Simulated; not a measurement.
# MgZn3S4 at 2 levels of theory: results, times and hardware

The system is a periodic cell of composition MgZn3S4. A run at the HSE06 level (64 atoms, 1×1×1 shifted k mesh) finished in 36 s, on one NVIDIA H100 GPU and 4 threads of an AMD EPYC 7R13 (Zen 3). Every run below took under a minute.

Cell: 64 atoms, edges of 10.858 Å, angles of 90°, 20.00 Å³ per atom. Single point with forces, populations and analysis of states, run with an electronic-structure code. Settings: plane waves to 420 eV with PAW; a 1×1×1 shifted k mesh; no spin polarisation; symmetry off. HSE06 took 36 s on one NVIDIA H100 GPU and 4 threads of an AMD EPYC 7R13 (Zen 3). Result: gap 4.54 eV, largest force 0.205 eV/Å.

Starting cell: 64 atoms, edges of 10.860 Å, angles of 90°, 20.01 Å³ per atom. Relaxation of the atoms and part of the cell, run with an electronic-structure code. Further output: populations. Settings: plane waves to 420 eV with PAW; a 1×1×1 shifted k mesh; no spin polarisation; symmetry off. PBEsol took 8.0 s on one NVIDIA H100 GPU and 4 threads of an AMD EPYC 7R13 (Zen 3). Result: relaxed volume 20.00 Å³/atom, gap 3.19 eV.

The HSE06 run was launched with `dft run in.yaml --threads 4 --pin off --max-ram 38950MiB --runs-dir r --events-out ev --progress --plain --backend cuda --devices 0, --max-vram 37GiB`.

Each time is the wall time of a single run on a host shared with other jobs, which makes it rough. Other jobs may have used the GPU too. The program was a development build of December 2026, and later builds may differ in speed. Gaps are read on the k mesh, which can miss the band edges. Results belong to these settings; their convergence is not shown here.
